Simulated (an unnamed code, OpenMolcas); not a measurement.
Timings for CH3FTe: CCSD(T) and more

CH3FTe (SMILES FC[TeH]) has 6 atoms, and is taken here as neutral and with spin multiplicity 1. A run at the CCSD(T)/def2-TZVPP level (154 basis functions) took 25 s in the unnamed code, on 2 threads of an Intel Xeon Platinum 8488C (Sapphire Rapids).

Neighbour distances: C–Te 2.14 Å, C–F 1.37 Å, Te–H 1.66 Å, C–H 1.09 Å. Single points, run with the unnamed code. Hardware for each run: 2 threads of an Intel Xeon Platinum 8488C (Sapphire Rapids).

Method     Basis                       Energy (hartree)  Correlation energy (hartree)  HOMO–LUMO gap (eV)  Dipole (D)  Wall time  Notes
LDA        def2-TZVPP (154 functions)  −406.41313        –                             3.82                –           0.65 s     core potential
revPBE-D4  def2-TZVPP (154 functions)  −407.82731        –                             3.84                –           1.0 s      core potential
B97M-V     def2-TZVPP (154 functions)  −407.76691        –                             4.21                –           3.5 s      core potential
r²SCAN-D4  def2-TZVPP (154 functions)  −407.85351        –                             4.28                1.37        1.9 s      core potential; also forces
HF         STO-3G (40 functions)       −6684.29600       –                             –                   1.50        0.55 s     also forces
BHLYP-D4   def2-TZVPP (154 functions)  −407.69681        –                             7.39                –           1.6 s      core potential
HSE06-D4   def2-TZVPP (154 functions)  −407.67547        –                             4.92                –           1.6 s      core potential
PBE0-D4    def2-TZVPP (154 functions)  −407.68383        –                             5.68                –           1.4 s      core potential
PBE-QIDH   def2-TZVPP (154 functions)  −407.49842        –                             –                   –           2.8 s      6 frozen orbitals; core potential
MP2        def2-QZVPP (286 functions)  −407.18316        −1.08709                      –                   –           7.5 s      6 frozen orbitals; core potential
RPA@PBE    def2-TZVPP (154 functions)  −407.32017        −1.27175                      –                   –           2.6 s      6 frozen orbitals; core potential
CCSD(T)    def2-TZVPP (154 functions)  −406.99788        −0.91023                      –                   –           25 s       6 frozen orbitals; core potential

On like hardware and at like settings, PBE-QIDH/def2-TZVPP took about 2.8 times as long as revPBE-D4/def2-TZVPP, RPA@PBE/def2-TZVPP about 2.6 times and CCSD(T)/def2-TZVPP about 25 times. No ratio to revPBE-D4/def2-TZVPP is drawn for r²SCAN-D4/def2-TZVPP or MP2/def2-QZVPP, since the runs differ in settings.

Another geometry was used too. Neighbour distances: C–Te 2.18 Å, C–F 1.36 Å, Te–H 1.64 Å, C–H 1.09 Å. Single points, computed with OpenMolcas 26.06. Each run used 1 thread of an Arm Neoverse V2.

Method  Basis                      Energy (hartree)  Correlation energy (hartree)  HOMO–LUMO gap (eV)  Dipole (D)  Notes
PBE     def2-SVPD (102 functions)  −407.48693        –                             3.35                1.50        core potential; also forces
r²SCAN  STO-3G (40 functions)      −6687.17735       –                             5.21                2.12        also forces
HF      def2-SVP (69 functions)    −405.89797        –                             11.04               2.00        core potential; also forces
PBE0    def2-SVP (69 functions)    −407.49276        –                             5.39                1.72        core potential; also forces
MP2     def2-SVP (69 functions)    −406.34460        −0.44663                      –                   –           6 frozen orbitals; core potential

The CCSD(T)/def2-TZVPP run was launched with:
    dft run in.yaml --threads 2 --pin off --events-out ev --progress --plain --max-ram 4352MiB

Each time is the wall time of a single run on a host shared with other jobs, which makes it rough. The unnamed code was a development build of December 2026, and later builds may differ in speed. Unless noted, its times include a search for a lower state from other starts. The results hold for the settings shown, and need not be converged.
